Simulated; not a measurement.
# Mg2Al3 at 9 levels of theory: results, times and hardware

Mg2Al3 has 5 atoms, and is taken here with a charge of +1 and with spin multiplicity 1. A run at the CCSD(T)/def2-TZVPP level (190 basis functions) needed 47 s, on 4 threads of an Arm Neoverse V2, building on an earlier run. Every run below took under a minute.

Neighbour distances: Al–Al 2.53 to 2.68 Å, Mg–Al 2.76 to 2.82 Å. Single points, run with an electronic-structure code. Settings: no search from other starts. Each run used 4 threads of an Arm Neoverse V2.

| Method | Basis | Energy (hartree) | Correlation energy (hartree) | HOMO–LUMO gap (eV) | Wall time | Notes |
| --- | --- | --- | --- | --- | --- | --- |
| PBE-D4 | def2-TZVP (175 functions) | −1126.57488 | – | 0.45 | 2.1 s | started from an earlier run; also forces |
| r²SCAN-D4 | def2-TZVP (175 functions) | −1127.05610 | – | 0.59 | 3.9 s | started from an earlier run |
| HF | STO-3G (45 functions) | −1110.82485 | – | 5.19 | 0.15 s |  |
| LC-ωPBE | def2-TZVP (175 functions) | −1126.71063 | – | 5.02 | 4.9 s | started from an earlier run |
| PBE0-D4 | def2-TZVP (175 functions) | −1126.65601 | – | 1.65 | 4.5 s | started from an earlier run |
| ωB97X-V | def2-TZVP (175 functions) | −1126.95462 | – | 4.85 | 19 s | started from an earlier run |
| PBE-QIDH | def2-TZVP (175 functions) | −1126.29214 | – | – | 4.5 s | 17 frozen orbitals; started from an earlier run |
| MP2 | def2-TZVP (175 functions) | −1125.29893 | −0.60453 | – | 2.9 s | 17 frozen orbitals; started from an earlier run |
| CCSD(T) | def2-TZVPP (190 functions) | −1125.36274 | −0.66820 | – | 47 s | 17 frozen orbitals; started from an earlier run |

No ratio to PBE-D4/def2-TZVP is drawn for the higher levels, since the runs differ in settings.

The CCSD(T)/def2-TZVPP run was launched with `dft run in.yaml --threads 4 --pin off --events-out ev --progress --plain --max-ram 4787MiB`.

Each time is the wall time of a single run on a shared host, where other jobs can slow it. The program was a development build of December 2026, and later builds may differ in speed. The results hold for the settings shown, and need not be converged.
